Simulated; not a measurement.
# C3H9GaGe at 8 levels of theory: results, times and hardware

C3H9GaGe has 14 atoms, and is taken here with a charge of +1 and with spin multiplicity 2. A run at the CCSD(T)/def2-TZVPP level (315 basis functions) needed 76 s, on one NVIDIA H100 GPU and 2 threads of an AMD EPYC 7R13 (Zen 3). Every run below took under five minutes.

Neighbour distances include: Ge–C 1.94 Å, Ga–C 1.95 Å, C–C 1.48 to 1.52 Å, Ge–H 1.54 Å. Single points, computed with an electronic-structure code. Settings: unrestricted. Each run used one NVIDIA H100 GPU and 2 threads of an AMD EPYC 7R13 (Zen 3).

| Method | Basis | Energy (hartree) | Correlation energy (hartree) | Wall time | Notes |
| --- | --- | --- | --- | --- | --- |
| PBE-D4 | def2-TZVPP (315 functions) | −4120.46727 | – | 16 s |  |
| r²SCAN-D4 | def2-TZVPP (315 functions) | −4121.14495 | – | 20 s |  |
| B3LYP-D4 | def2-TZVPP (315 functions) | −4121.35300 | – | 19 s |  |
| PBE0-D4 | def2-TZVPP (315 functions) | −4120.57818 | – | 19 s |  |
| ωB97M-V | def2-TZVPP (315 functions) | −4120.93019 | – | 24 s |  |
| B2PLYP | def2-TZVPP (315 functions) | −4120.37480 | – | 17 s | 21 frozen orbitals |
| MP2 | def2-QZVPP (619 functions) | −4118.71759 | −1.50696 | 26 s | 21 frozen orbitals |
| CCSD(T) | def2-TZVPP (315 functions) | −4118.17578 | −1.05394 | 76 s | 21 frozen orbitals |

No ratio to PBE-D4/def2-TZVPP is drawn for the higher levels, because of different settings or searches for a lower state. A busy host probably lengthened several of these runs.

The CCSD(T)/def2-TZVPP run was launched with `dft run in.yaml --threads 2 --pin off --events-out ev --progress --plain --max-ram 32768MiB --backend cuda --devices 0, --max-vram 18GiB`.

Each time is the wall time of a single run on a host shared with other jobs, which makes it rough. Other jobs may have used the GPU too. The times of the program are those of a development build of December 2026. Unless noted, its times include a search for a lower state from other starts. The results hold for the settings shown, and need not be converged.
